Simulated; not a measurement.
# NiAgSe2: results and run times by method

The system is a crystal of composition NiAgSe2. A run at the r²SCAN level (4 atoms, 6×6×6 k mesh) needed 43 s, on 4 threads of an Arm Neoverse N1.

Cell: 4 atoms, space group R-3m, edges of 7.331 Å, angles of 30.4°, 22.41 Å³ per atom. Single point with forces, stress and populations, run with an electronic-structure code. Settings: plane waves to 500 eV with PAW; a 6×6×6 k mesh; spin-polarised. r²SCAN took 43 s on 4 threads of an Arm Neoverse N1. Result: no gap, pressure −10.6 GPa, largest force 0.223 eV/Å, net moment 1.05 μB.

Another cell: 8 atoms, space group R-3m, edges of 14.148, 14.148 and 14.662 Å, angles of 15.2°, 15.2° and 15.6°, 22.41 Å³ per atom. Single point with forces, stress and populations, run with an electronic-structure code. Settings: plane waves to 420 eV with PAW; a 6×6×6 k mesh; spin-polarised. PBE+U (U = 1 eV on Ni) took 51 s on 4 threads of an Arm Neoverse N1. Result: no gap, pressure −9.9 GPa, largest force 0.469 eV/Å.

The r²SCAN run was launched with `dft run input.yaml --threads 4 --pin off --max-ram 6144MiB --backend cpu --events-out ev --progress --plain --runs-dir out`.

Times are wall-clock times, each measured once on a host shared with other jobs, which makes it rough. The program was a development build of December 2026, and later builds may differ in speed. The results hold for the settings shown, and need not be converged.
